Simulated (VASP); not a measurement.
# Al (P6_3/mmc) in VASP: settings compared

The runs below take Al through phonons, elastic constants, optimise, with PBEsol, PBE.

Everything below comes from runs of VASP 6.6.1. Logs are shortened: lines on timing, memory, paths and dates and some standing lists are left out, and cuts for length are marked.

### Step 1. The structure

Symmetry: P6_3/mmc, No. 194, hexagonal system. Conventional cell: a = 2.812 Å, b = 2.812 Å, c = 4.867 Å, α = 90.00°, β = 90.00°, γ = 120.00°. Around Al (site symmetry -6m2) lie 12 Al at 2.81 to 2.93 Å.

This isn't the form of Al at room conditions, which is fcc.

### Step 2. Phonons, PBEsol

Contents of INCAR:

```
SYSTEM = Al
ALGO     = Fast           ! electronic algorithm
EDIFF    = 1E-8           ! SCF threshold, eV
ENCUT    = 520            ! plane-wave cutoff, eV
GGA      = PS             ! functional
IBRION   = 8              ! ionic algorithm
ISIF     = 2              ! what is computed and relaxed
ISMEAR   = -1             ! smearing method
LASPH    = .True.         ! aspherical terms in the spheres
LCHARG   = .False.        ! write CHGCAR
LREAL    = .False.        ! projectors in reciprocal space
LWAVE    = .False.        ! write WAVECAR
NELM     = 60             ! most SCF steps
NSW      = 1              ! ionic steps
PREC     = Accurate       ! precision mode
SIGMA    = 0.05           ! smearing width, eV
```

Contents of KPOINTS:

```
k-points
0
Gamma
  10 10 6
  0 0 0
```

Contents of POSCAR:

```
Al
1.0
    2.8124553515      0.0000000000      0.0000000000
   -1.4062276757      2.4356577814      0.0000000000
    0.0000000000      0.0000000000      4.8668500000
Al
2
Direct
    0.3333333333      0.6666666667      0.2500000000
    0.6666666667      0.3333333333      0.7500000000
```

Potentials or basis: VASP PAW PBE potentials, release 64 (Al).

On the command line:

```bash
cat potpaw_PBE.64/Al/POTCAR > POTCAR
mpirun -np 1 vasp_std > vasp.out
```

OUTCAR:

```text
SYSTEM = Al
   EDIFF = 1E-8
   ENCUT = 520
   GGA = PS
   IBRION = 8
   ISIF = 2
   ISMEAR = -1
   LASPH = .True.
   LREAL = .False.
   NELM = 60
   NSW = 1
   PREC = Accurate

 ion  position               nearest neighbor table
   1  0.333  0.667  0.250-   2 2.93   2 2.93   2 2.93   2 2.93   2 2.93   2 2.93
   2  0.667  0.333  0.750-   1 2.93   1 2.93   1 2.93   1 2.93   1 2.93   1 2.93

  LATTYP: Found a hexagonal cell.
 ALAT       =     2.8124553515
 C/A-ratio  =     1.7304630267

  Lattice vectors:

 A1 = (   2.8124553515,   0.0000000000,   0.0000000000)
 A2 = (  -1.4062276757,   2.4356577814,   0.0000000000)
 A3 = (   0.0000000000,   0.0000000000,   4.8668500000)

Analysis of symmetry for initial positions (statically):
=====================================================================
 Subroutine PRICEL returns:
 Original cell was already a primitive cell.

 Routine SETGRP: Setting up the symmetry group for a
 hexagonal supercell.

 Subroutine GETGRP returns: Found 24 space group operations
 (whereof 12 operations were pure point group operations)
 out of a pool of 24 trial point group operations.

The static configuration has the point symmetry D_3d.
 The point group associated with its full space group is D_6h.

Analysis of symmetry for dynamics (positions and initial velocities):
=====================================================================
 Subroutine PRICEL returns:
 Original cell was already a primitive cell.

 Routine SETGRP: Setting up the symmetry group for a
 hexagonal supercell.

 Subroutine GETGRP returns: Found 24 space group operations
 (whereof 12 operations were pure point group operations)
 out of a pool of 24 trial point group operations.

The dynamic configuration has the point symmetry D_3d.
 The point group associated with its full space group is D_6h.

 Subroutine INISYM returns: Found 24 space group operations
 (whereof 12 operations are pure point group operations),
 and found     1 'primitive' translations

----------------------------------------------------------------------------------------

                                     Primitive cell

  volume of cell :      33.3388

  direct lattice vectors                    reciprocal lattice vectors
     2.812455352  0.000000000  0.000000000     0.355561200  0.205283355  0.000000000
    -1.406227676  2.435657781  0.000000000     0.000000000  0.410566709  0.000000000
     0.000000000  0.000000000  4.866850000     0.000000000  0.000000000  0.205471712

  length of vectors
     2.812455352  2.812455351  4.866850000     0.410566709  0.410566709  0.205471712

  position of ions in fractional coordinates (direct lattice)
     0.333333333  0.666666667  0.250000000
     0.666666667  0.333333333  0.750000000

  ion indices of the primitive-cell ions
   primitive index   ion index
                 1           1
                 2           2

----------------------------------------------------------------------------------------

 KPOINTS: k-points

Automatic generation of k-mesh.
 Grid dimensions read from file:
 generate k-points for:   10   10    6

 Generating k-lattice:

  Cartesian coordinates                     Fractional coordinates (reciprocal lattice)
     0.035556120  0.020528335  0.000000000     0.100000000  0.000000000  0.000000000
     0.000000000  0.041056671  0.000000000     0.000000000  0.100000000  0.000000000
     0.000000000  0.000000000  0.034245285     0.000000000  0.000000000  0.166666667

  Length of vectors
     0.041056671  0.041056671  0.034245285
[... 77 lines left out ...]
  Thomas-Fermi vector in A             =   2.050021
   LORBIT       =      0    0 simple, 1 ext, 2 COOP (PROOUT), +10 PAW based schemes
   GGA     = PS    functional components
   LHFCALC =     F    Hartree Fock is set to
   AEXX    =    0.0000 exact exchange contribution
   IVDW    =     0    specifies the selected vdW correction
   LEPSILON=     F    determine dielectric tensor
   LRPA    =     F    only Hartree local field effects (RPA)
 non-spin polarized calculation
 RMM-DIIS sequential band-by-band and
  energy-cutoff  :      520.00
  volume of cell :       33.34
 maximum number of plane-waves:       920
 NGX is ok and might be reduce to    24
   NGX = 11   NGY = 11   NGZ = 19

--------------------------------------- Ionic step        1  -------------------------------------------

 number of electron       6.0000000 magnetization

 Free energy of the ion-electron system (eV)
  ---------------------------------------------------
  ext. energy  EPLUGINS =         0.00000000
  ---------------------------------------------------
  free energy    TOTEN  =        -8.10694476 eV

  energy without entropy =       -8.09595741  energy(sigma->0) =       -8.10145109

 E-fermi :   7.7834     XC(G=0): -10.2191

 val. band max:        7.7356280875   @ k =   0.4000   0.2000   0.1667
 cond. band min:       7.7965710133   @ k =   0.3000   0.1000   0.3333
 fundamental gap:      0.0609429258
 Fermi energy:         7.7833900681

 k-point     1 :       0.0000    0.0000    0.0000
  band No.  band energies     occupation
      1      -3.2208      2.00000
      2       2.7812      2.00000
      3       3.0114      2.00000
      4      18.9783      0.00000
      5      19.2589      0.00000
      6      19.2605      0.00000
      7      19.4773      0.00000
[... 221 lines left out ...]
 k-point    24 :       0.4000    0.1000    0.1667
  band No.  band energies     occupation
      1       2.0820      2.00000
      2       4.4018      2.00000
      3       6.1558      2.00000
      4       8.3495      0.00002
      5       9.9783      0.00000
      6      11.5514      0.00000
      7      12.6062      0.00000

 [... further k-points ...]
[... 5 lines left out ...]
  --------------------------------------------------------------------------------------
  -------------------------------------------------------------------------------------
  Total        0.0551698      0.0551698     -0.8439782      0.0000000     -0.0000000     -0.0000000
  in kB        2.6513208      2.6513208    -40.5594382      0.0000000     -0.0000000     -0.0000000
  external PRESSURE =     -11.7522655 kB  Pullay stress =       0.0000000 kB

 VOLUME and BASIS-vectors are now :
 -----------------------------------------------------------------------------
  energy-cutoff  :      520.00
  volume of cell :       33.34
      direct lattice vectors                 reciprocal lattice vectors
     2.812455352  0.000000000  0.000000000     0.355561200  0.205283355  0.000000000
    -1.406227676  2.435657781  0.000000000     0.000000000  0.410566709  0.000000000
     0.000000000  0.000000000  4.866850000     0.000000000  0.000000000  0.205471712

 POSITION                                       TOTAL-FORCE (eV/Angst)
 -----------------------------------------------------------------------------------
     -0.00000      1.62377      1.21671        -0.000000     -0.000000      0.000000
      1.40623      0.81189      3.65014         0.000000      0.000000      0.000000
 -----------------------------------------------------------------------------------
    total drift:                                0.000000     -0.000000     -0.000000

  FREE ENERGIE OF THE ION-ELECTRON SYSTEM (eV)
  ---------------------------------------------------
  free  energy   TOTEN  =        -8.1069447568 eV

  energy  without entropy=       -8.0959574138  energy(sigma->0) =       -8.10145109

[... ionic steps 2 to 3 ...]

--------------------------------------- Ionic step        4  -------------------------------------------

------------------------ aborting loop because EDIFF is reached ----------------------------------------

[... ionic steps 5 to 5 ...]

--------------------------------------- Ionic step        6  -------------------------------------------

 Free energy of the ion-electron system (eV)
  ---------------------------------------------------
  ---------------------------------------------------
  free energy    TOTEN  =        -0.01249371 eV

  energy without entropy =       -0.01249371

------------------------ aborting loop because EDIFF is reached ----------------------------------------

 INTERNAL STRAIN TENSOR  FOR ION    1  DIRECTION 3   (eV/Angst):
 -----------------------------------------------------------------------------
    -0.00257  0.00000 -0.00000
     0.00000 -0.00257  0.00000
    -0.00000 -0.00000  0.00248

 INTERNAL STRAIN TENSOR FOR ION    2 for displacements in x,y,z  (eV/Angst):
          X           Y           Z          XY          YZ          ZX
  --------------------------------------------------------------------------------
  x    -0.00000     0.00000     0.00000    -0.12586     0.00000     0.00000
  y    -0.12586     0.12586     0.00000     0.00000     0.00000     0.00000
  z    -0.00000     0.00000    -0.00000     0.00000    -0.00000    -0.00000

 SECOND DERIVATIVES (NOT SYMMETRIZED)
 ------------------------------------
               1X          1Y          1Z          2X          2Y          2Z
  1X    -0.765229   -0.000000    0.000000    0.765229    0.000000    0.000000
  1Y    -0.000000   -0.765229    0.000000    0.000000    0.765229    0.000000
  1Z     0.000000    0.000000   -3.396059    0.000000    0.000000    3.396059
  2X     0.765229    0.000000    0.000000   -0.765229   -0.000000    0.000000
  2Y     0.000000    0.765229    0.000000   -0.000000   -0.765229    0.000000
  2Z     0.000000    0.000000    3.396059    0.000000    0.000000   -3.396059

 Eigenvectors and eigenvalues of the dynamical matrix
 ----------------------------------------------------

   1 f  =    7.843760 THz    49.283800 2PiTHz  261.639686 cm-1    32.439172 meV
             X         Y         Z           dx          dy          dz
     -0.000000  1.623772  1.216713     0.000000    0.000000   -0.707107
      1.406228  0.811886  3.650138     0.000000    0.000000    0.707107
[... 21 lines left out ...]
   6 f  =    0.000000 THz     0.000000 2PiTHz    0.000000 cm-1     0.000000 meV
             X         Y         Z           dx          dy          dz
     -0.000000  1.623772  1.216713     0.000000    0.000000    0.707107
      1.406228  0.811886  3.650138     0.000000    0.000000    0.707107

--------------------------------------------------------------------------------------------------------

 ELASTIC MODULI CONTR FROM IONIC RELAXATION (kBar)
 Direction    XX          YY          ZZ          XY          YZ          ZX
 --------------------------------------------------------------------------------
 XX          -0.9949      0.9949      0.0000     -0.0000     -0.0000     -0.0000
 YY           0.9949     -0.9949      0.0000     -0.0000      0.0000      0.0000
 ZZ           0.0000      0.0000     -0.0000      0.0000     -0.0000     -0.0000
 XY          -0.0000     -0.0000      0.0000     -0.9949      0.0000      0.0000
 YZ          -0.0000      0.0000     -0.0000      0.0000     -0.0000     -0.0000
 ZX          -0.0000      0.0000     -0.0000      0.0000     -0.0000     -0.0000
 --------------------------------------------------------------------------------
```

Wall time 56 s (1 thread of Intel Xeon Platinum 8124M at 3.00GHz (Skylake/Cascade Lake), shared host); peak memory 0.23 GiB.

Results:

- Highest phonon frequency at Γ: 262 cm⁻¹

Phonon frequencies in cm⁻¹ (negative: imaginary):
```tsv
q point	frequencies
(0.000, 0.000, 0.000)	0 0 0 124 124 262
```

Caveat: the atoms weren't relaxed first, which shifts response properties; the PAW data sets were made with another functional, which shifts forces and pressure a little.

### Step 3. Elastic constants, PBEsol

Contents of INCAR:

```
SYSTEM = Al
  ALGO = Normal
  EDIFF = 1E-8
  ENCUT = 600
  GGA = PS
  IBRION = 6
  ISIF = 3
  ISMEAR = -1
  LASPH = .True.
  LCHARG = .False.
  LREAL = .False.
  LWAVE = .False.
  NELM = 60
  NFREE = 2
  NSW = 1
  POTIM = 0.015
  PREC = Accurate
  SIGMA = 0.05
```

KPOINTS is that of step 2.

POSCAR is that of step 2.

Potentials or basis: VASP PAW PBE potentials, release 64 (Al).

On the command line:

```bash
cat potpaw_PBE.64/Al/POTCAR > POTCAR
mpirun -np 1 vasp_std > vasp.out
```

Run time: 6.2 min. Hardware: 1 thread of Intel Xeon Platinum 8259CL at 2.50GHz (Skylake/Cascade Lake), shared host; peak memory 0.24 GiB.

Results (log left out):

```
Voigt bulk modulus            : 70 GPa
Highest phonon frequency at Γ : 260 cm⁻¹
```

Phonon frequencies in cm⁻¹ (negative: imaginary):
```
              q point        frequencies
(0.000, 0.000, 0.000)  0 0 0 124 124 260
```

Elastic tensor in Voigt notation (GPa, in the Cartesian axes of the cell as first typed):
```
 76  61  92   0   0   0
 61  76  92   0   0   0
 92  92  -7   0   0   0
  0   0   0 -63   0   0
  0   0   0   0 -63   0
  0   0   0   0   0   7
```

Clamped-ion elastic tensor (GPa):
```
 76  61  92   0   0   0
 61  76  92   0   0   0
 92  92  -7   0   0   0
  0   0   0 -63   0   0
  0   0   0   0 -63   0
  0   0   0   0   0   7
```

Note on the elastic constants: the pressures along x, y and z are 0.27, 0.27 and −4.1 GPa, from OUTCAR's first "in kB" line. That line isn't among those quoted here. VASP's IBRION = 6 tables leave the pressure out of the nine constants of the upper-left block (C11, C12, …, C33). This is a convention, and it matters only for a stressed cell: the moduli and the test of stability need the slopes of stress against strain, which include it. So each of those nine had the mean of the pressures along its two axes added, and the others, such as C44, are unchanged. For a stress that isn't hydrostatic this is approximate, and the constants may still be off by about 4.3 GPa. That makes C11 76 GPa in place of 75, and the Voigt bulk modulus 70 GPa in place of 72.

Caveat: the cell is under stress, which shifts elastic constants; the elastic tensor has a negative eigenvalue, so either the cell is unstable as it stands or the mesh is too thin; the PAW data sets were made with another functional, which shifts forces and pressure a little.

### Step 4. Optimise, PBE

POSCAR is that of step 3.

Contents of INCAR.step1:

```
  GGA = PE
  ISMEAR = 1
  SIGMA = 0.1
  LWAVE = False
  LCHARG = False
  NSW = 60
  PREC = Accurate
  LASPH = True
  LREAL = False
  ALGO = Normal
  EDIFF = 1E-7
  NELM = 120
  GGA_COMPAT = False
  IBRION = 2
  ISIF = 3
  EDIFFG = -0.005
  NELMIN = 4
  ENCUT = 500
```

Contents of INCAR.step3:

```
  GGA = PE
  ISMEAR = 1
  SIGMA = 0.1
  LWAVE = False
  LCHARG = False
  PREC = Accurate
  LASPH = True
  LREAL = False
  ALGO = Normal
  EDIFF = 1E-7
  NELM = 120
  GGA_COMPAT = False
  ISIF = 2
  ENCUT = 500
```

Contents of KPOINTS:

```
k-points
0
Gamma
  13 13 7
```

Potentials or basis: VASP PAW PBE potentials, release 64 (Al_GW).

On the command line:

```bash
cat potpaw_PBE.64/Al_GW/POTCAR > POTCAR
cp INCAR.step1 INCAR
cp POSCAR.step1 POSCAR
mpirun -np 1 vasp_std > vasp.out
cp CONTCAR POSCAR
mpirun -np 1 vasp_std > vasp.out
cp CONTCAR POSCAR
cp INCAR.step3 INCAR
mpirun -np 1 vasp_std > vasp.out
```

Run time: 3.2 min. Hardware: 1 thread of Intel Xeon Platinum 8488C (Sapphire Rapids), shared host.
